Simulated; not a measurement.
# C8H16Cl2N2Sn: results and run times by method

C8H16Cl2N2Sn has 29 atoms, and is taken here with a charge of −1 and with spin multiplicity 2. A run at the PBE0-D4/def2-TZVP level (530 basis functions) finished in 7.0 s, on one NVIDIA H100 GPU and 2 threads of an AMD EPYC 7R13 (Zen 3).

Neighbour distances include: Sn–Cl 2.39 Å, Sn–N 2.04 to 2.06 Å, C–N 1.46 to 1.47 Å, C–C 1.55 to 1.56 Å. Single points, computed with an electronic-structure code. Settings: def2-TZVP (530 functions); unrestricted; no search from other starts; density fitting; core potential. Each run used one NVIDIA H100 GPU and 2 threads of an AMD EPYC 7R13 (Zen 3).
- PBE-D4 (started from an earlier run): 4.3 s; energy −1558.08029 hartree
- B97M-V (started from an earlier run): 9.0 s; energy −1558.73553 hartree
- PBE0-D4: 7.0 s; energy −1558.20852 hartree

No ratio to PBE-D4 is drawn for B97M-V or PBE0-D4, because of different settings or a start from an earlier run. The highest filled level lies above zero in at least one run, where the extra charge is then held only by the finite basis.

The PBE0-D4 run was launched with `dft run in.yaml --threads 2 --pin off --events-out ev --progress --plain --max-ram 32768MiB --backend cuda --devices 0, --max-vram 18GiB`.

Times are wall-clock times, each measured once on a host shared with other jobs, which makes it rough. Other jobs may have used the GPU too. The times of the program are those of a development build of December 2026. The results hold for the settings shown, and need not be converged.
